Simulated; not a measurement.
# Si2PH4 at 2 levels of theory: results, times and hardware

Si2PH4 (SMILES [SiH2]=[Si]P) has 7 atoms, and is taken here as neutral and with spin multiplicity 2. A run at the r²SCAN-D4/def2-SVP level (74 basis functions) took 2.2 s, on 1 thread of an Intel Xeon 6975P-C (Granite Rapids). Every run below took under ten seconds.

Neighbour distances: Si–P 2.27 Å, Si–Si 2.24 Å, P–H 1.39 Å, Si–H 1.48 Å. Single points, run with an electronic-structure code. Settings: unrestricted. Hardware for each run: 1 thread of an Intel Xeon 6975P-C (Granite Rapids).
- r²SCAN-D4 (def2-SVP, 74 functions; no search from other starts): 2.2 s; energy −922.27660 hartree
- HF (STO-3G, 31 functions): 0.30 s; energy −910.32305 hartree

No cost ratio is given, since the runs differ in settings.

The r²SCAN-D4/def2-SVP run was launched with `dft run input.yaml --threads 1 --pin off --max-ram 2610MiB --events-out events.jsonl --progress --plain --runs-dir runs`.

Each time is the wall time of a single run on a shared host, where other jobs can slow it. The program was a development build of December 2026, and later builds may differ in speed. Unless noted, its times include a search for a lower state from other starts. The results hold for the settings shown, and need not be converged.
